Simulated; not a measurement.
Timings for C2H8S2Si: LDA, CCSD(T) and more

C2H8S2Si (SMILES C[Si](C)(S)S) has 13 atoms, and is taken here as neutral and with spin multiplicity 1. A run at the CCSD(T)/def2-TZVPP level (300 basis functions) took 95 s, on 4 threads of an AMD EPYC 9R45 (Zen 5).

Neighbour distances: Si–S 2.14 to 2.15 Å, Si–C 1.86 Å, S–H 1.34 Å, C–H 1.09 Å. Single points, run with an electronic-structure code. Each one ran with 4 threads of an AMD EPYC 9R45 (Zen 5).

Method     Basis                       Energy (hartree)  Correlation energy (hartree)  HOMO–LUMO gap (eV)  Dipole (D)  Wall time  Notes
LDA        def2-TZVPP (300 functions)  −1162.38399       –                             5.35                –           0.90 s
revPBE-D4  def2-TZVPP (300 functions)  −1166.86728       –                             5.48                –           1.2 s
B97M-V     def2-TZVPP (300 functions)  −1166.79600       –                             5.97                –           4.4 s
r²SCAN-D4  def2-TZVPP (300 functions)  −1166.93985       –                             6.11                2.29        2.6 s      also forces
HSE06-D4   def2-TZVPP (300 functions)  −1166.55048       –                             6.75                –           2.4 s
LC-ωPBE    def2-TZVPP (300 functions)  −1166.70157       –                             12.41               –           1.8 s
PBE0-D4    def2-TZVPP (300 functions)  −1166.57791       –                             7.53                –           2.0 s
PBE-QIDH   def2-TZVPP (300 functions)  −1166.30305       –                             –                   –           3.6 s      17 frozen orbitals
MP2        def2-QZVPP (564 functions)  −1165.48653       −0.90190                      –                   –           16 s       17 frozen orbitals
RPA@PBE    def2-TZVPP (300 functions)  −1165.93255       −1.44295                      –                   –           3.1 s      17 frozen orbitals
CCSD(T)    def2-TZVPP (300 functions)  −1165.49550       −0.94608                      –                   –           95 s       17 frozen orbitals

With matching settings and hardware, PBE-QIDH/def2-TZVPP took about 2.8 times as long as revPBE-D4/def2-TZVPP, RPA@PBE/def2-TZVPP about 2.5 times and CCSD(T)/def2-TZVPP about 76 times. No ratio to revPBE-D4/def2-TZVPP is drawn for r²SCAN-D4/def2-TZVPP or MP2/def2-QZVPP, since the runs differ in settings.

The CCSD(T)/def2-TZVPP run was launched with:
    dft run in.yaml --threads 4 --pin off --events-out ev --progress --plain --max-ram 10444MiB

Times are wall-clock times, each measured once on a host shared with other jobs, which makes it rough. The times of the program are those of a development build of December 2026. Unless noted, its times include a search for a lower state from other starts. Results belong to these settings; their convergence is not shown here.
